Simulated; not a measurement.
BSiN2H5 at 2 levels of theory: results, times and hardware

BSiN2H5 (SMILES NBN=[SiH2]) has 9 atoms, and is taken here as neutral and with spin multiplicity 1. A run at the r²SCAN-D4/def2-SVP level (85 basis functions) took 1.0 s, on 2 threads of an AMD EPYC 7B13 (Zen 3). Every run below took under ten seconds.

Neighbour distances include: Si–N 1.60 Å, B–N 1.40 to 1.41 Å, Si–H 1.46 Å, N–H 1.00 Å. Single points, computed with an electronic-structure code. Each run used 2 threads of an AMD EPYC 7B13 (Zen 3).

Method     Basis                    Energy (hartree)  Wall time  Notes
r²SCAN-D4  def2-SVP (85 functions)  −426.58852        1.0 s      no search from other starts
HF         STO-3G (29 functions)    −420.35505        0.14 s

No cost ratio is given, since the runs differ in settings.

The r²SCAN-D4/def2-SVP run was launched with:
    dft run input.yaml --threads 2 --pin off --max-ram 4350MiB --events-out events.jsonl --progress --plain --runs-dir runs

Each time is the wall time of a single run on a shared host, where other jobs can slow it. The program was a development build of December 2026, and later builds may differ in speed. Unless noted, its times include a search for a lower state from other starts. The results hold for the settings shown, and need not be converged.
